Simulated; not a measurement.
# How long does CCSD(T) take for C2H4B?

C2H4B has 7 atoms, and is taken here with a charge of +1 and with spin multiplicity 1. A run at the CCSD(T)/def2-TZVPP level (149 basis functions) finished in 14 s, on 2 threads of an Arm Neoverse V1. Every run below took under a minute.

Neighbour distances: C–C 1.37 Å, B–C 1.74 Å, C–H 1.09 to 1.10 Å. Single points, computed with an electronic-structure code. Settings: def2-TZVPP (149 functions). Each run used 2 threads of an Arm Neoverse V1.
- PBE-D4: 1.1 s; energy −102.88394 hartree
- r²SCAN-D4: 2.4 s; energy −102.96215 hartree
- B3LYP-D4: 1.6 s; energy −103.04630 hartree
- PBE0-D4: 1.6 s; energy −102.89527 hartree, HOMO–LUMO gap 4.40 eV
- ωB97M-V: 5.5 s; energy −102.97818 hartree
- CCSD(T) (3 frozen orbitals): 14 s; energy −102.79371 hartree, correlation energy −0.44594 hartree

With matching settings and hardware, r²SCAN-D4 took about 2.1 times as long as PBE-D4, ωB97M-V about 4.8 times and CCSD(T) about 12 times.

The CCSD(T) run was launched with `dft run in.yaml --threads 2 --pin off --events-out ev --progress --plain --max-ram 4352MiB`.

Times are wall-clock times, each measured once on a shared host, where other jobs can slow it. The times of the program are those of a development build of December 2026. Unless noted, its times include a search for a lower state from other starts. The results hold for the settings shown, and need not be converged.
